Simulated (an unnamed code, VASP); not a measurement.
Ga2O3 at 5 levels of theory: results, times and hardware

The system is a crystal of composition Ga2O3. A run at the HSE06 level (5 atoms, 6×6×2 k mesh) needed 31 s in the unnamed code, on one NVIDIA H100 GPU and 2 threads of an AMD EPYC 7R13 (Zen 3).

Cell: 5 atoms, space group P-3m1, edges of 2.991, 2.991 and 6.846 Å, angles of 90°, 90° and 120°, 10.61 Å³ per atom. Single points with forces and stress, run with the unnamed code. Settings: no spin polarisation.

Method  Basis        k mesh   Gap (eV)  Pressure (GPa)  Largest force (eV/Å)  Wall time  Hardware                                              Notes
PBE     PAW, 420 eV  12×12×4  2.51      8.3             0.461                 3.3 s      2 threads, AMD EPYC 7R13 (Zen 3)                      also bands on a path and fields on a grid
r²SCAN  PAW, 500 eV  9×9×4    3.12      0.0             0.001                 7.1 s      2 threads, Intel Xeon Platinum 8259CL (Cascade Lake)
HSE06   PAW, 420 eV  6×6×2    4.19      −0.2            0.169                 31 s       1 × NVIDIA H100 + 2 threads, AMD EPYC 7R13 (Zen 3)    also bands on a path and fields on a grid
PBE0    PAW, 420 eV  6×6×2    4.91      −0.3            0.176                 15 s       1 × NVIDIA H100 + 2 threads, AMD EPYC 7R13 (Zen 3)    also bands on a path

No ratio to PBE is drawn for r²SCAN, HSE06 or PBE0, since the runs differ in hardware and settings.

The cell is the same as above. Single points with forces and stress, computed with VASP 6.6.1. Settings: plane waves to 520 eV with PAW (Ga_d, O); no spin polarisation.

Method  k mesh   Gap (eV)  Pressure (GPa)  Largest force (eV/Å)  Hardware                                               Notes
PBE     12×12×4  2.49      9.0             0.481                 1 MPI rank, Intel Xeon Platinum 8259CL (Cascade Lake)
r²SCAN  12×12×4  3.09      1.8             0.111                 1 MPI rank, Intel Xeon Platinum 8259CL (Cascade Lake)
HSE06   6×6×2    4.16      0.6             0.171                 1 MPI rank, virtual AMD Turin                          PRECFOCK = Fast

The gap is 0.60 eV wider with r²SCAN than with PBE.

Starting cell: 5 atoms, space group P-3m1, edges of 3.025, 3.025 and 7.506 Å, angles of 90°, 90° and 120°, 11.89 Å³ per atom. Relaxations of cell and atoms, run with the unnamed code. Further output: fields on a grid. Settings: a 12×12×4 k mesh; no spin polarisation. Each run used 2 threads of an AMD EPYC 7R13 (Zen 3).

Method  Basis        Relaxed volume (Å³/atom)  Gap (eV)  Wall time
LDA     PAW, 420 eV  10.09                     2.42      26 s
r²SCAN  PAW, 500 eV  10.61                     3.12      33 s

No ratio is drawn from the two times, since the runs differ in settings.

The r²SCAN (unnamed code, relaxation) run was launched with:
    dft run input.yaml --threads 2 --pin off --max-ram 20275MiB --backend cpu --events-out ev --progress --plain --runs-dir out

Each time is the wall time of a single run on a host shared with other jobs, which makes it rough. Other jobs may have used the GPU too. The times of the unnamed code are those of a development build of December 2026. Gaps are read on the k mesh, which can miss the band edges. Results belong to these settings; their convergence is not shown here.
